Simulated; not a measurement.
What HF and r²SCAN cost for C5H4BClO

C5H4BClO (SMILES O=CC1=CBC(Cl)=C1) has 12 atoms, and is taken here as neutral and with spin multiplicity 1. A run at the r²SCAN-D4/def2-SVP level (136 basis functions) finished in 8.8 s, on 2 threads of an Intel Xeon at 2.5 GHz (Skylake/Cascade Lake). Every run below took under ten seconds.

Neighbour distances include: C–Cl 1.72 Å, C–O 1.20 Å, C–C 1.34 to 1.49 Å, B–C 1.57 to 1.58 Å. Single points, run with an electronic-structure code. Each run used 2 threads of an Intel Xeon at 2.5 GHz (Skylake/Cascade Lake).

Method     Basis                     Energy (hartree)  HOMO–LUMO gap (eV)  Wall time  Notes
r²SCAN-D4  def2-SVP (136 functions)  −752.57961        1.39                8.8 s      no search from other starts
HF         STO-3G (48 functions)     −742.04900        –                   2.1 s

No cost ratio is given, since the runs differ in settings.

The r²SCAN-D4/def2-SVP run was launched with:
    dft run input.yaml --threads 2 --pin off --max-ram 5220MiB --events-out events.jsonl --progress --plain --runs-dir runs

Each time is the wall time of a single run on a host shared with other jobs, which makes it rough. The times of the program are those of a development build of December 2026. Unless noted, its times include a search for a lower state from other starts. The results hold for the settings shown, and need not be converged.
